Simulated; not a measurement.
# Timings for ScIr2Ga: PBE and r²SCAN

The system is a crystal of composition ScIr2Ga. A relaxation of cell and atoms at the r²SCAN level (4 atoms, 12×12×12 k mesh) finished in 1.8 min, on 1 thread of an Arm Neoverse V2. Every run below took under five minutes.

Starting cell: 4 atoms, space group Fm-3m, edges of 4.428 Å, angles of 60°, 15.34 Å³ per atom. Relaxations of cell and atoms, computed with an electronic-structure code. Settings: a 12×12×12 k mesh; no spin polarisation.
- PBE (plane waves to 420 eV with PAW): 29 s on 1 thread of an Intel Xeon Platinum 8375C (Ice Lake); relaxed volume 15.33 Å³/atom, no gap
- r²SCAN (plane waves to 500 eV with PAW): 1.8 min on 1 thread of an Arm Neoverse V2; relaxed volume 14.99 Å³/atom, no gap

No cost ratio is given, since the runs differ in hardware and settings.

The r²SCAN run was launched with `dft run input.yaml --threads 1 --pin off --max-ram 2560MiB --backend cpu --events-out ev --progress --plain --runs-dir out`.

Each time is the wall time of a single run on a shared host, where other jobs can slow it. The times of the program are those of a development build of December 2026. The results hold for the settings shown, and need not be converged.
